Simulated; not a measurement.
How long does CCSD(T) take for CH7BOSn?

CH7BOSn (SMILES CB[OH+][SnH2-]) has 11 atoms, and is taken here as neutral and with spin multiplicity 1. A run at the CCSD(T)/def2-SVP level (103 basis functions) needed 25 s, on 2 threads of an Intel Xeon at 2.5 GHz (Skylake/Cascade Lake). Every run below took under a minute.

Neighbour distances include: Sn–O 2.49 Å, B–O 1.38 Å, B–C 1.56 Å, Sn–H 1.81 Å. Single points, run with an electronic-structure code. Settings: core potential. Each one ran with 2 threads of an Intel Xeon at 2.5 GHz (Skylake/Cascade Lake).

Method   Basis                       Energy (hartree)  Correlation energy (hartree)  Wall time  Notes
MP2      def2-TZVPP (241 functions)  −355.77648        −0.85001                      16 s       7 frozen orbitals
CCSD(T)  def2-SVP (103 functions)    −355.35580        −0.59862                      25 s       7 frozen orbitals

No cost ratio is given, since the runs differ in settings.

Another geometry was used too. Neighbour distances include: Sn–O 2.50 Å, B–O 1.34 Å, B–C 1.57 Å, Sn–H 1.81 to 1.82 Å. Single point, computed with an electronic-structure code. Settings: def2-SVP (103 functions); no search from other starts; core potential. r²SCAN-D4 took 3.9 s on 2 threads of an Intel Xeon at 2.5 GHz (Skylake/Cascade Lake). Result: energy −356.59347 hartree.

The CCSD(T)/def2-SVP run was launched with:
    dft run input.yaml --threads 2 --pin off --max-ram 4350MiB --events-out events.jsonl --progress --plain --runs-dir runs

Times are wall-clock times, each measured once on a shared host, where other jobs can slow it. The times of the program are those of a development build of December 2026. Unless noted, its times include a search for a lower state from other starts. Results belong to these settings; their convergence is not shown here.
